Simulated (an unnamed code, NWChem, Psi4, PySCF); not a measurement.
# The cost of calculations on MgNH2Cl

MgNH2Cl (SMILES [NH2][Mg][Cl]) has 5 atoms, and is taken here as neutral and with spin multiplicity 1. A run at the CCSD(T)/def2-SVPD level (84 basis functions) needed 14 s in the unnamed code, on 1 thread of an Arm Neoverse V1.

Neighbour distances: Mg–Cl 2.18 Å, Mg–N 1.87 Å, N–H 1.01 Å. Single points, computed with the unnamed code. Settings: def2-SVPD (84 functions). Each run used 1 thread of an Arm Neoverse V1.

| Method | Energy (hartree) | Correlation energy (hartree) | HOMO–LUMO gap (eV) | Wall time | Notes |
| --- | --- | --- | --- | --- | --- |
| BLYP | −716.06862 | – | 3.33 | 5.1 s |  |
| PBE | −715.70273 | – | 3.42 | 4.5 s |  |
| r²SCAN | −716.00013 | – | 4.18 | 11 s |  |
| HF | −714.57946 | – | 10.76 | 1.6 s |  |
| B3LYP | −716.12492 | – | 4.96 | 6.3 s |  |
| HSE06 | −715.74781 | – | 4.71 | 6.6 s |  |
| PBE0 | −715.76402 | – | 5.46 | 6.3 s |  |
| PBE-QIDH | −715.55902 | – | – | 8.7 s | 7 frozen orbitals |
| MP2 | −714.95222 | −0.37277 | – | 1.9 s | 7 frozen orbitals |
| RPA@PBE | −715.15225 | −0.59285 | – | 8.4 s | 7 frozen orbitals |
| CCSD(T) | −714.98557 | −0.40612 | – | 14 s | 7 frozen orbitals |

With matching settings and hardware, PBE-QIDH took about 1.9 times as long as PBE, MP2 about 0.43 times and RPA@PBE about 1.9 times. A ratio under one can come from fewer iterations or a quieter host. No ratio to PBE is drawn for r²SCAN or CCSD(T), since the runs differ in settings. MP2 gives 92 % of the correlation energy of CCSD(T).

Another geometry was used too. Neighbour distances: Mg–Cl 2.23 Å, Mg–N 1.89 Å, N–H 1.01 Å. Single points, run with PySCF 2.14.0. Hardware for each run: 1 thread of an Arm Neoverse V2.

| Method | Basis | Energy (hartree) | Correlation energy (hartree) | HOMO–LUMO gap (eV) | Notes |
| --- | --- | --- | --- | --- | --- |
| MP2 | 6-311G** (85 functions) | −715.31541 | −0.46900 | – | 7 frozen orbitals; density fitting with def2-universal-jkfit; Cartesian functions |
| G₀W₀@HCTH407 | 6-311++G(2d,2p) (117 functions) | – | – | 7.97 |  |

The GW gap is that between quasiparticle levels.

Neighbour distances: Mg–Cl 2.18 Å, Mg–N 1.87 Å, N–H 1.01 Å. Single points, run with Psi4 1.11.

| Method | Basis | Energy (hartree) | Correlation energy (hartree) | HOMO–LUMO gap (eV) | Dipole (D) | Hardware | Notes |
| --- | --- | --- | --- | --- | --- | --- | --- |
| mPW1PW91 | 6-311++G(2d,2p) (117 functions) | −717.98923 | – | 5.36 | 2.21 | 1 thread, Intel Xeon Platinum 8259CL (Cascade Lake) | sfX2C |
| B2PLYP | def2-SVPD (84 functions) | −715.78070 | – | – | – | 1 thread, Intel Xeon Platinum 8488C (Sapphire Rapids) | 7 frozen orbitals; density fitting for correlation |
| MP2 | pcseg-2 (111 functions) | −715.30115 | −0.44597 | – | – | 1 thread, Intel Xeon 6975P-C (Granite Rapids) | 7 frozen orbitals |
| MP3 | 6-31G (39 functions) | −714.93373 | −0.18160 | – | – | 1 thread, Intel Xeon Platinum 8259CL (Cascade Lake) | no frozen orbitals; fitted SCF |

No ratio to mPW1PW91/6-311++G(2d,2p) is drawn for B2PLYP/def2-SVPD, MP2/pcseg-2 or MP3/6-31G, since the runs differ in hardware or settings.

The geometry is the same as just above. Single points, run with NWChem 7.3.0.

| Method | Basis | Energy (hartree) | Correlation energy (hartree) | HOMO–LUMO gap (eV) | Dipole (D) | Hardware | Notes |
| --- | --- | --- | --- | --- | --- | --- | --- |
| PBE | def2-SVP (60 functions) | −715.68501 | – | – | – | 1 thread, Intel Xeon Platinum 8488C (Sapphire Rapids) |  |
| r²SCAN | 6-31+G* | −716.20417 | – | – | – | 1 thread, Intel Xeon Platinum 8488C (Sapphire Rapids) |  |
| HF | def2-SVP (60 functions) | −714.56531 | – | – | 2.37 | 1 thread, AMD EPYC 7B13 (Zen 3) | also forces |
| PBE0 | def2-SVP (60 functions) | −715.74807 | – | 5.38 | 2.38 | 1 thread, AMD EPYC 7B13 (Zen 3) | also forces |
| MP2 | def2-SVPD (84 functions) | −714.95222 | −0.37277 | – | – | 1 thread, AMD EPYC 7B13 (Zen 3) | 7 frozen orbitals; also forces |

No ratio to PBE/def2-SVP is drawn for r²SCAN/6-31+G*, PBE0/def2-SVP or MP2/def2-SVPD, since the runs differ in hardware or settings.

The CCSD(T)/def2-SVPD run was launched with `dft run job.yaml --threads 1 --pin off --max-ram 2610MiB --events-out events.jsonl --progress --plain --runs-dir runs`.

Each time is the wall time of a single run on a shared host, where other jobs can slow it. The unnamed code was a development build of December 2026, and later builds may differ in speed. Unless noted, its times include a search for a lower state from other starts. Results belong to these settings; their convergence is not shown here.
